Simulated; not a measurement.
# MgNH4 at 6 levels of theory: results, times and hardware

MgNH4 has 6 atoms, and is taken here with a charge of +1 and with spin multiplicity 1. A run at the CCSD(T)/def2-TZVPP level (119 basis functions) needed 7.0 s, on 2 threads of an Arm Neoverse V2. Every run below took under ten seconds.

Neighbour distances: N–H 1.02 to 1.06 Å. No bond of normal length joins NH4 and Mg, which come within 2.65 Å. Single points, run with an electronic-structure code. Settings: def2-TZVPP (119 functions). Hardware for each run: 2 threads of an Arm Neoverse V2.

| Method | Energy (hartree) | Correlation energy (hartree) | HOMO–LUMO gap (eV) | Wall time | Notes |
| --- | --- | --- | --- | --- | --- |
| PBE-D4 | −256.81319 | – | – | 0.85 s |  |
| r²SCAN-D4 | −256.93953 | – | – | 1.6 s |  |
| B3LYP-D4 | −257.03796 | – | – | 1.0 s |  |
| PBE0-D4 | −256.83627 | – | 4.08 | 0.90 s |  |
| ωB97M-V | −256.96052 | – | – | 3.4 s |  |
| CCSD(T) | −256.63862 | −0.45836 | – | 7.0 s | 2 frozen orbitals |

On like hardware and at like settings, ωB97M-V took about 2.2 times as long as r²SCAN-D4, and CCSD(T) about 4.5 times. No ratio to r²SCAN-D4 is drawn for PBE0-D4, because of a very short run.

The CCSD(T) run was launched with `dft run in.yaml --threads 2 --pin off --events-out ev --progress --plain --max-ram 4352MiB`.

Times are wall-clock times, each measured once on a shared host, where other jobs can slow it. The times of the program are those of a development build of December 2026. Unless noted, its times include a search for a lower state from other starts. The results hold for the settings shown, and need not be converged.
